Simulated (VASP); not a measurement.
# CdZn7Se8: results and run times by method

The system is a crystal of composition CdZn7Se8. A run at the r²SCAN level (16 atoms, 4×4×4 k mesh) took 4.0 min in VASP, with 4 MPI ranks on an Intel Xeon 6975P-C (Granite Rapids). Every run below took under ten minutes.

Cell: 16 atoms, space group F-43m, edges of 8.059 Å, angles of 60°, 23.13 Å³ per atom. Single points with bands on a path, run with VASP 6.6.1. Settings: plane waves to 520 eV with PAW (Cd, Se, Zn); a 4×4×4 k mesh. Each run used 4 MPI ranks on an Intel Xeon 6975P-C (Granite Rapids).
- PBEsol+SOC (noncollinear spin; also forces, stress and populations): 9.4 min; pressure 0.0 GPa, largest force 0.004 eV/Å
- TB-mBJ (no spin polarisation): 4.1 min; gap 2.62 eV
- r²SCAN (no spin polarisation; also forces and stress): 4.0 min; gap 1.74 eV, pressure 1.0 GPa, largest force 0.036 eV/Å

No ratio to PBEsol+SOC is drawn for TB-mBJ or r²SCAN, since the runs differ in settings. The time of TB-mBJ includes a first step with PBE, which took 58 s.

The r²SCAN run was launched with `mpirun -np 4 vasp_std > vasp.out`.

Each time is the wall time of a single run on a shared host, where other jobs can slow it. Gaps are read on the k mesh, which can miss the band edges. The results hold for the settings shown, and need not be converged.
